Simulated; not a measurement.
# How long does PBE0 take for InSiH4OF3?

InSiH4OF3 (SMILES F[Si](F)(F)[OH+][InH3-]) has 10 atoms, and is taken here as neutral and with spin multiplicity 3, which need not be its ground state. A run at the PBE0/def2-SVPD level (180 basis functions) needed 49 s, on 2 threads of an Intel Xeon 6975P-C (Granite Rapids). Every run below took under a minute.

Neighbour distances include: In–O 2.51 Å, Si–F 1.58 to 1.59 Å, Si–O 1.64 Å, In–H 1.73 to 1.74 Å. Single point, computed with an electronic-structure code. Settings: def2-SVPD (180 functions); unrestricted; core potential. PBE0 took 49 s on 2 threads of an Intel Xeon 6975P-C (Granite Rapids). Result: energy −855.94587 hartree.

Another geometry was used too. Neighbour distances include: In–O 2.49 Å, Si–F 1.59 Å, Si–O 1.65 Å, In–H 1.73 to 1.74 Å. Single point, run with an electronic-structure code. Settings: def2-SVP (120 functions); unrestricted; no search from other starts; core potential. r²SCAN-D4 took 4.8 s on 2 threads of an Intel Xeon 6975P-C (Granite Rapids). Result: energy −856.28765 hartree.

The PBE0/def2-SVPD run was launched with `dft run input.yaml --threads 2 --pin off --max-ram 5220MiB --events-out events.jsonl --progress --plain --runs-dir runs`.

Times are wall-clock times, each measured once on a host shared with other jobs, which makes it rough. The times of the program are those of a development build of December 2026. Unless noted, its times include a search for a lower state from other starts. Results belong to these settings; their convergence is not shown here.
